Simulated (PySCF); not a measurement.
# What PBE and PBE0 cost for ZnBSiNH6O

ZnBSiNH6O (SMILES [BH2][Zn][O][SiH2]N) has 11 atoms, and is taken here as neutral and with spin multiplicity 1. A run at the PBE0/def2-SVP level (121 basis functions) finished in 2.5 min in PySCF, on 1 thread of an Intel Xeon at 2.5 GHz (Skylake/Cascade Lake). Every run below took under five minutes.

Neighbour distances include: Zn–O 1.78 Å, Zn–B 2.02 Å, Si–O 1.61 Å, Si–N 1.73 Å. Single points with forces, run with PySCF 2.14.0. Hardware for each run: 1 thread of an Intel Xeon at 2.5 GHz (Skylake/Cascade Lake).
- PBE (def2-SVPD, 169 functions): 3.6 min; energy −2226.29624 hartree, HOMO–LUMO gap 2.05 eV, dipole 2.66 D
- r²SCAN (pcseg-1, 121 functions): 4.1 min; energy −2226.98568 hartree, HOMO–LUMO gap 2.64 eV, dipole 2.91 D
- HF (def2-SVP, 121 functions): 42 s; energy −2223.82019 hartree, HOMO–LUMO gap 11.53 eV, dipole 3.11 D
- B3LYP (6-31G*, 115 functions; Cartesian functions): 2.3 min; energy −2227.10152 hartree, HOMO–LUMO gap 3.88 eV, dipole 2.67 D
- PBE0 (def2-SVP, 121 functions): 2.5 min; energy −2226.33440 hartree, HOMO–LUMO gap 4.24 eV, dipole 2.99 D

At the same numerical settings on the same kind of machine, PBE0/def2-SVP took about 3.6 times as long as HF/def2-SVP. No ratio to HF/def2-SVP is drawn for B3LYP/6-31G*, since the runs differ in settings.

The PBE0/def2-SVP run was launched with `OMP_NUM_THREADS=1 python job.py`.

Each time is the wall time of a single run on a shared host, where other jobs can slow it. Results belong to these settings; their convergence is not shown here.
